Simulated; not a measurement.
How long does HSE06 take for Ga32Sb31?

The system is a supercell of composition Ga32Sb31 with a charge of +2 per cell. A run at the HSE06 level (63 atoms, 1×1×1 shifted k mesh) needed 3.1 min, on one NVIDIA H100 GPU and 11 threads of an AMD EPYC 7R13 (Zen 3). Every run below took under five minutes.

Cell: 63 atoms, edges of 12.227 Å, angles of 90°, 29.01 Å³ per atom. Single point with forces, populations, fields on a grid and analysis of states, computed with an electronic-structure code. Settings: plane waves to 420 eV with PAW; a 1×1×1 shifted k mesh; spin-polarised; symmetry off. HSE06 took 3.1 min on one NVIDIA H100 GPU and 11 threads of an AMD EPYC 7R13 (Zen 3). Result: largest force 0.112 eV/Å.

At one k point in this cell, the results of HSE06 may be off.

Starting cell: 63 atoms, edges of 12.227 Å, angles of 90°, 29.01 Å³ per atom. Its atoms' positions may differ from those above. Relaxation of the atoms, run with an electronic-structure code. Further output: populations and fields on a grid. Settings: plane waves to 420 eV with PAW; a 1×1×1 shifted k mesh; spin-polarised; symmetry off. PBEsol took 40 s on one NVIDIA H100 GPU and 11 threads of an AMD EPYC 7R13 (Zen 3). Result: gap 0.01 eV, net moment 0.38 μB.

The HSE06 run was launched with:
    dft run in.yaml --threads 11 --pin off --max-ram 161500MiB --runs-dir r --events-out ev --progress --plain --backend cuda --devices 0, --max-vram 75GiB

Each time is the wall time of a single run on a host shared with other jobs, which makes it rough. Other jobs may have used the GPU too. The program was a development build of December 2026, and later builds may differ in speed. With spin, its times can include a search for a lower state. Gaps lie between the cell's highest filled and lowest empty level on the k mesh. The results hold for the settings shown, and need not be converged.
